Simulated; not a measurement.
CH6GaNO: results and run times by method

CH6GaNO has 10 atoms, and is taken here with a charge of −1 and with spin multiplicity 2. A run at the LC-ωPBE/x2c-TZVPPall level (225 basis functions) finished in 11 s, on 4 threads of an AMD EPYC 7B13 (Zen 3). Every run below took under a minute.

Neighbour distances include: Ga–O 1.79 Å, Ga–N 1.81 Å, C–O 1.40 Å, Ga–H 1.55 Å. Single points with forces, run with an electronic-structure code. Settings: unrestricted. Each one ran with 4 threads of an AMD EPYC 7B13 (Zen 3).

Method          Basis                         Energy (hartree)  Wall time
LC-ωPBE         x2c-TZVPPall (225 functions)  −2115.38014       11 s
r²SCAN0-D3(BJ)  6-31G (66 functions)          −2095.97997       3.9 s

No ratio is drawn from the two times, since the runs differ in settings.

The LC-ωPBE/x2c-TZVPPall run was launched with:
    dft run in.yaml --threads 4 --pin off --events-out ev --progress --plain --max-ram 10444MiB

Times are wall-clock times, each measured once on a shared host, where other jobs can slow it. The program was a development build of December 2026, and later builds may differ in speed. Unless noted, its times include a search for a lower state from other starts. Results belong to these settings; their convergence is not shown here.
